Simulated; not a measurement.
# How long does RPA@PBE take for CrPb12?

CrPb12 has 13 atoms, and is taken here as neutral and with spin multiplicity 1. A run at the RPA@PBE/def2-SVP level (343 basis functions) finished in 36 s, on one NVIDIA H100 GPU and 2 threads of an AMD EPYC 7R13 (Zen 3), building on an earlier run.

Neighbour distances: Pb–Pb 3.06 to 3.51 Å, Cr–Pb 2.61 to 3.01 Å. Single points, computed with an electronic-structure code. Settings: no search from other starts; core potential; started from an earlier run. Each one ran with one NVIDIA H100 GPU and 2 threads of an AMD EPYC 7R13 (Zen 3).

| Method | Basis | Energy (hartree) | Correlation energy (hartree) | HOMO–LUMO gap (eV) | Wall time | Notes |
| --- | --- | --- | --- | --- | --- | --- |
| PBE-D4 | def2-SVP (343 functions) | −3359.57088 | – | 0.10 | 7.0 s |  |
| r²SCAN-D4 | def2-TZVP (645 functions) | −3360.59323 | – | 0.59 | 10 s | density fitting |
| PBE0-D4 | def2-SVP (343 functions) | −3359.13814 | – | 1.92 | 11 s |  |
| MP2 | def2-SVP (343 functions) | −3347.12515 | −1.78510 | – | 30 s | 53 frozen orbitals |
| RPA@PBE | def2-SVP (343 functions) | −3347.69955 | −2.75152 | – | 36 s | 53 frozen orbitals |

No ratio to PBE-D4/def2-SVP is drawn for the higher levels, because of different settings or a start from an earlier run.

The RPA@PBE/def2-SVP run was launched with `dft run in.yaml --threads 2 --pin off --events-out ev --progress --plain --max-ram 22528MiB --backend cuda --devices 0, --max-vram 18GiB`.

Each time is the wall time of a single run on a host shared with other jobs, which makes it rough. Other jobs may have used the GPU too. The program was a development build of December 2026, and later builds may differ in speed. Results belong to these settings; their convergence is not shown here.
